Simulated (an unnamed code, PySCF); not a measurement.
# The cost of calculations on C6H12

C6H12 (SMILES C=CC(C)(C)C) has 18 atoms, and is taken here as neutral and with spin multiplicity 1. A run at the CCSD(T)/def2-TZVPP level (354 basis functions) finished in 12 s in the unnamed code, on one NVIDIA H100 GPU and 2 threads of an AMD EPYC 7R13 (Zen 3).

Neighbour distances: C–C 1.33 to 1.53 Å, C–H 1.08 to 1.09 Å. Single points, run with the unnamed code. Each one ran with one NVIDIA H100 GPU and 2 threads of an AMD EPYC 7R13 (Zen 3).

| Method | Basis | Energy (hartree) | Correlation energy (hartree) | HOMO–LUMO gap (eV) | Dipole (D) | Wall time | Notes |
| --- | --- | --- | --- | --- | --- | --- | --- |
| BLYP-D4 | def2-TZVPP (354 functions) | −235.82036 | – | 5.63 | – | 4.8 s |  |
| revPBE-D4 | def2-TZVPP (354 functions) | −235.90147 | – | 5.69 | – | 4.9 s |  |
| B97M-V | def2-TZVPP (354 functions) | −235.94418 | – | 6.17 | – | 8.0 s |  |
| r²SCAN-D4 | def2-TZVPP (354 functions) | −235.78499 | – | 6.11 | 0.41 | 6.5 s | also forces |
| HSE06-D4 | def2-TZVPP (354 functions) | −235.63150 | – | 7.04 | – | 4.9 s |  |
| PBE0-D4 | def2-TZVPP (354 functions) | −235.64771 | – | 7.83 | – | 4.1 s |  |
| r²SCANh-D4 | def2-TZVPP (354 functions) | −235.77761 | – | 6.92 | – | 5.5 s |  |
| B2PLYP | def2-TZVPP (354 functions) | −235.70316 | – | – | – | 5.5 s | 6 frozen orbitals |
| MP2 | def2-QZVPP (702 functions) | −235.37760 | −1.10315 | – | – | 4.9 s | 6 frozen orbitals |
| RPA@PBE | def2-TZVPP (354 functions) | −235.95398 | −1.74562 | – | – | 3.7 s | 6 frozen orbitals |
| CCSD(T) | def2-TZVPP (354 functions) | −235.41009 | −1.14656 | – | – | 12 s | 6 frozen orbitals |

No ratio to BLYP-D4/def2-TZVPP is drawn for the higher levels, because of different settings or a GPU on a shared host.

Neighbour distances: C–C 1.33 to 1.53 Å, C–H 1.08 to 1.09 Å. NMR calculations, computed with PySCF 2.14.0 (with in-house routines). Settings: pcSseg-2 (384 functions); density fitting. Each one ran with 2 threads of an Intel Xeon at 2.5 GHz.

| Method | Mean C shielding (ppm) | Mean H shielding (ppm) | HOMO–LUMO gap (eV) |
| --- | --- | --- | --- |
| KT3 | 118.4 | 29.53 | 5.67 |
| B97-2 | 117.4 | 29.49 | 7.47 |

The CCSD(T)/def2-TZVPP run was launched with `dft run in.yaml --threads 2 --pin off --events-out ev --progress --plain --max-ram 22528MiB --backend cuda --devices 0, --max-vram 18GiB`.

Times are wall-clock times, each measured once on a host shared with other jobs, which makes it rough. Other jobs may have used the GPU too. The times of the unnamed code are those of a development build of December 2026. Unless noted, its times include a search for a lower state from other starts. Results belong to these settings; their convergence is not shown here.
